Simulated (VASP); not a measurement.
# The cost of calculations on IrCuS2

The system is a crystal of composition IrCuS2. A run at the r²SCAN level (4 atoms, 6×6×6 k mesh) needed 81 min in VASP, with 1 MPI rank on an Intel Xeon Platinum 8259CL (Cascade Lake).

Cell: 4 atoms, space group R-3m, edges of 6.918 Å, angles of 30.4°, 18.82 Å³ per atom. Single points with forces, stress and populations, computed with VASP 6.6.1. Settings: a 6×6×6 k mesh; spin-polarised.

| Method | Basis | Gap (eV) | Pressure (GPa) | Largest force (eV/Å) | Wall time | Hardware | Notes |
| --- | --- | --- | --- | --- | --- | --- | --- |
| PBE+U | PAW (Cu, Ir, S), 600 eV | 0.77 | −12.1 | 0.482 | 7.7 min | 1 MPI rank, AMD EPYC (Zen 5) | U = 2 eV on Ir; also fields on a grid |
| PBEsol+U | PAW (Cu, Ir, S), 600 eV | 0.91 | −16.4 | 0.494 | 10 min | 1 MPI rank, Intel Xeon (Emerald Rapids) | U = 6 eV on Ir; also fields on a grid |
| r²SCAN | PAW (Cu, Ir, S), 660 eV | 0.77 | −14.0 | 0.553 | 81 min | 1 MPI rank, Intel Xeon Platinum 8259CL (Cascade Lake) |  |

No ratio to PBE+U is drawn for r²SCAN, since the runs differ in hardware and settings. The time of r²SCAN includes a first step with PBE, which took 16 min.

Each step of the r²SCAN run was launched with `mpirun -np 1 vasp_std > vasp.out`.

Each time is the wall time of a single run on a shared host, where other jobs can slow it. Gaps are read on the k mesh, which can miss the band edges. The results hold for the settings shown, and need not be converged.
